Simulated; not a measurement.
# What r²SCAN and CCSD(T) cost for CH4TeZn

CH4TeZn (SMILES C[Te][ZnH]) has 7 atoms, and is taken here as neutral and with spin multiplicity 1. A run at the CCSD(T)/def2-TZVP level (153 basis functions) finished in 97 s, on 2 threads of an Arm Neoverse V2. Every run below took under five minutes.

Neighbour distances: Zn–Te 2.51 Å, C–Te 2.20 Å, Zn–H 1.55 Å, C–H 1.10 Å. Single points, run with an electronic-structure code. Settings: core potential. Hardware for each run: 2 threads of an Arm Neoverse V2.
- PBE0 (def2-TZVPD, 183 functions; also forces): 6.9 s; energy −2087.67396 hartree, HOMO–LUMO gap 4.70 eV, dipole 1.09 D
- CCSD(T) (def2-TZVP, 153 functions; 10 frozen orbitals): 97 s; energy −2086.28513 hartree, correlation energy −1.25453 hartree

No ratio is drawn from the two times, since the runs differ in settings.

Another geometry was used too. Neighbour distances: Zn–Te 2.48 Å, C–Te 2.18 Å, Zn–H 1.53 Å, C–H 1.08 to 1.09 Å. Single point, run with an electronic-structure code. Settings: def2-SVP (91 functions); no search from other starts; core potential. r²SCAN-D4 took 1.9 s on 2 threads of an Arm Neoverse V2. Result: energy −2087.69905 hartree.

The CCSD(T)/def2-TZVP run was launched with `dft run input.yaml --threads 2 --pin off --max-ram 4350MiB --events-out events.jsonl --progress --plain --runs-dir runs`.

Times are wall-clock times, each measured once on a shared host, where other jobs can slow it. The times of the program are those of a development build of December 2026. Unless noted, its times include a search for a lower state from other starts. Results belong to these settings; their convergence is not shown here.
